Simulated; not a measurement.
# What B97 and PBE0 cost for GaSiH5O

GaSiH5O has 8 atoms, and is taken here with a charge of −1 and with spin multiplicity 2. A run at the PBE0/def2-TZVPD level (182 basis functions) took 1.6 s, on 2 threads of an AMD EPYC 9B45 (Zen 5). Every run below took under five minutes.

Neighbour distances: Ga–O 1.78 Å, Si–O 1.63 Å, Ga–H 1.56 Å, Si–H 1.49 Å. Single point with forces, run with an electronic-structure code. Settings: aug-cc-pVTZ (270 functions); unrestricted. B97 took 89 s on 4 threads of an Arm Neoverse V2. Result: energy −2292.54281 hartree.

Another geometry was used too. Neighbour distances: Ga–O 1.79 Å, Si–O 1.65 Å, Ga–H 1.56 Å, Si–H 1.49 to 1.50 Å. Single point, run with an electronic-structure code. Settings: def2-TZVPD (182 functions); unrestricted; no search from other starts. PBE0 took 1.6 s on 2 threads of an AMD EPYC 9B45 (Zen 5). Result: energy −2292.20096 hartree.

The PBE0/def2-TZVPD run was launched with `dft run input.yaml --threads 2 --pin off --max-ram 5220MiB --events-out events.jsonl --progress --plain --runs-dir runs`.

Times are wall-clock times, each measured once on a host shared with other jobs, which makes it rough. The program was a development build of December 2026, and later builds may differ in speed. Unless noted, its times include a search for a lower state from other starts. The results hold for the settings shown, and need not be converged.
